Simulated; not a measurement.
# The cost of calculations on SnSiH2F

SnSiH2F (SMILES [F][Sn+]=[SiH2]) has 5 atoms, and is taken here with a charge of +1 and with spin multiplicity 1. A run at the r²SCAN-D4/def2-SVP level (68 basis functions) took 4.2 s, on 1 thread of an AMD EPYC (Zen 3). Every run below took under ten seconds.

Neighbour distances: Sn–Si 2.76 Å, Sn–F 2.04 Å, Si–H 1.50 Å. Single points, run with an electronic-structure code. Each run used 1 thread of an AMD EPYC (Zen 3).
- r²SCAN-D4 (def2-SVP, 68 functions; no search from other starts; core potential): 4.2 s; energy −604.38209 hartree
- HF (STO-3G, 43 functions): 2.1 s; energy −6347.86759 hartree

No ratio is drawn from the two times, since the runs differ in settings. A busy host probably lengthened the run of HF/STO-3G.

The r²SCAN-D4/def2-SVP run was launched with `dft run input.yaml --threads 1 --pin off --max-ram 2610MiB --events-out events.jsonl --progress --plain --runs-dir runs`.

Each time is the wall time of a single run on a host shared with other jobs, which makes it rough. The times of the program are those of a development build of December 2026. Unless noted, its times include a search for a lower state from other starts. The results hold for the settings shown, and need not be converged.
